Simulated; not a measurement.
# How long does r²SCAN take for ZrGe2?

The system is a crystal of composition ZrGe2. A relaxation of cell and atoms at the r²SCAN level (6 atoms, 10×10×10 k mesh) needed 4.3 min, on 2 threads of an Intel Xeon Platinum 8259CL (Cascade Lake).

Starting cell: 6 atoms, space group Fddd, edges of 6.413, 5.216 and 5.278 Å, angles of 75.3°, 51.9° and 52.8°, 18.09 Å³ per atom. Relaxation of cell and atoms, run with an electronic-structure code. Settings: plane waves to 500 eV with PAW; a 10×10×10 k mesh; no spin polarisation. r²SCAN took 4.3 min on 2 threads of an Intel Xeon Platinum 8259CL (Cascade Lake). Result: relaxed volume 18.08 Å³/atom, no gap.

Starting cell: 6 atoms, space group Fddd, edges of 6.256, 5.064 and 5.156 Å, angles of 75.5°, 51.6° and 52.9°, 16.69 Å³ per atom. Relaxation of cell and atoms, run with an electronic-structure code. Settings: plane waves to 420 eV with PAW; a 10×10×10 k mesh; no spin polarisation. PBEsol took 4.8 min on 1 thread of an Intel Xeon Platinum 8375C (Ice Lake). Result: relaxed volume 17.61 Å³/atom, no gap.

The r²SCAN run was launched with `dft run input.yaml --threads 2 --pin off --max-ram 5120MiB --backend cpu --events-out ev --progress --plain --runs-dir out`.

Times are wall-clock times, each measured once on a shared host, where other jobs can slow it. The times of the program are those of a development build of December 2026. Results belong to these settings; their convergence is not shown here.
